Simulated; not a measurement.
# Timings for Ba3SrSn4O12: PBEsol and r²SCAN

The system is a periodic cell of composition Ba3SrSn4O12. A run at the r²SCAN level (40 atoms, 1×1×1 shifted k mesh) took 19 s, on 7 threads of an Arm Neoverse V2. Every run below took under five minutes.

Starting cell: 40 atoms, space group P1, edges of 8.212 Å, angles of 90°, 13.85 Å³ per atom. Relaxation of the atoms and part of the cell, run with an electronic-structure code. Further output: populations. Settings: plane waves to 420 eV with PAW; a 1×1×1 shifted k mesh; no spin polarisation; symmetry off. PBEsol took 61 s on 7 threads of an Arm Neoverse V2. Result: relaxed volume 13.84 Å³/atom, gap 2.66 eV.

Another cell: 40 atoms, edges of 8.212 Å, angles of 90°, 13.84 Å³ per atom. Single point with forces, populations and analysis of states, computed with an electronic-structure code. Settings: plane waves to 500 eV with PAW; a 1×1×1 shifted k mesh; no spin polarisation; symmetry off. r²SCAN took 19 s on 7 threads of an Arm Neoverse V2. Result: gap 3.37 eV, largest force 0.118 eV/Å.

The r²SCAN run was launched with `dft run in.yaml --threads 7 --pin off --max-ram 13300MiB --runs-dir r --events-out ev --progress --plain`.

Times are wall-clock times, each measured once on a shared host, where other jobs can slow it. The program was a development build of December 2026, and later builds may differ in speed. Gaps are read on the k mesh, which can miss the band edges. The 1×1×1 mesh is coarse, and a denser one would cost more. Results belong to these settings; their convergence is not shown here.
